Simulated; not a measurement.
# Timings for Si47HO96: PBE, HSE06 and more

The system is a supercell of composition Si47HO96 with a charge of −1 per cell. A run at the HSE06 level (144 atoms, 1×1×1 k mesh) needed 3.0 min, on 8 threads of an Intel Xeon 6975P-C (Granite Rapids), building on an earlier run. Every run below took under five minutes.

Cell: 144 atoms, edges of 11.362, 14.372 and 14.189 Å, angles of 90°, 90° and 108.4°, 15.27 Å³ per atom. Single points with forces, computed with an electronic-structure code. Settings: a 1×1×1 k mesh; no spin polarisation. Each one ran with 8 threads of an Intel Xeon 6975P-C (Granite Rapids).

| Method | Basis | Gap (eV) | Largest force (eV/Å) | Wall time | Notes |
| --- | --- | --- | --- | --- | --- |
| PBE | PAW (an earlier set), 420 eV | 3.16 | 0.026 | 6.2 s | started from an earlier run |
| r²SCAN | PAW (an earlier set), 500 eV | 3.79 | 0.445 | 22 s |  |
| HSE06 | PAW (an earlier set), 420 eV | 5.37 | 1.012 | 3.0 min | started from an earlier run; also populations and analysis of states |

No ratio to PBE is drawn for r²SCAN or HSE06, since the runs differ in settings. The gap is 2.21 eV wider with HSE06 than with PBE.

The HSE06 run was launched with `dft run input.yaml --threads 8 --pin off --max-ram 19783MiB --backend cpu --events-out ev --progress --plain --runs-dir out`.

Times are wall-clock times, each measured once on a shared host, where other jobs can slow it. The times of the program are those of a development build of December 2026. Gaps lie between the cell's highest filled and lowest empty level on the k mesh. Results belong to these settings; their convergence is not shown here.
